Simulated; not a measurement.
What HF and B3LYP cost for C2H5FSi

C2H5FSi (SMILES CC[Si]F) has 9 atoms, and is taken here as neutral and with spin multiplicity 3, which need not be its ground state. A run at the B3LYP/6-31G* level (74 basis functions) took 9.6 s, on 1 thread of an Arm Neoverse V2. Every run below took under ten seconds.

Neighbour distances: Si–F 1.62 Å, Si–C 1.89 Å, C–C 1.52 Å, C–H 1.09 to 1.11 Å. Single points, computed with an electronic-structure code. Settings: unrestricted. Each one ran with 1 thread of an Arm Neoverse V2.

Method  Basis                  Energy (hartree)  Wall time
HF      3-21G (50 functions)   −464.48717        0.68 s
B3LYP   6-31G* (74 functions)  −468.49504        9.6 s

No ratio is drawn from the two times, since the runs differ in settings.

The B3LYP/6-31G* run was launched with:
    dft run molecule.yaml --threads 1 --pin off --max-ram 2610MiB --events-out events.jsonl --progress --plain --runs-dir runs

Times are wall-clock times, each measured once on a shared host, where other jobs can slow it. The times of the program are those of a development build of December 2026. Unless noted, its times include a search for a lower state from other starts. The results hold for the settings shown, and need not be converged.
